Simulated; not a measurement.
# The cost of calculations on C4H5NSSe

C4H5NSSe (SMILES C[Se]c1cnsc1) has 12 atoms, and is taken here as neutral and with spin multiplicity 1. A run at the r²SCAN-D4/def2-SVP level (145 basis functions) needed 2.6 s, on 4 threads of an Arm Neoverse V1. Every run below took under ten seconds.

Neighbour distances include: C–Se 1.90 to 1.95 Å, N–S 1.63 Å, C–S 1.71 Å, C–N 1.30 Å. Single points, run with an electronic-structure code. Each one ran with 4 threads of an Arm Neoverse V1.

| Method | Basis | Energy (hartree) | Wall time | Notes |
| --- | --- | --- | --- | --- |
| r²SCAN-D4 | def2-SVP (145 functions) | −3009.18159 | 2.6 s | no search from other starts |
| HF | STO-3G (57 functions) | −2972.97811 | 0.30 s |  |

No cost ratio is given, since the runs differ in settings.

The r²SCAN-D4/def2-SVP run was launched with `dft run input.yaml --threads 4 --pin off --max-ram 7830MiB --events-out events.jsonl --progress --plain --runs-dir runs`.

Each time is the wall time of a single run on a shared host, where other jobs can slow it. The times of the program are those of a development build of December 2026. Unless noted, its times include a search for a lower state from other starts. Results belong to these settings; their convergence is not shown here.
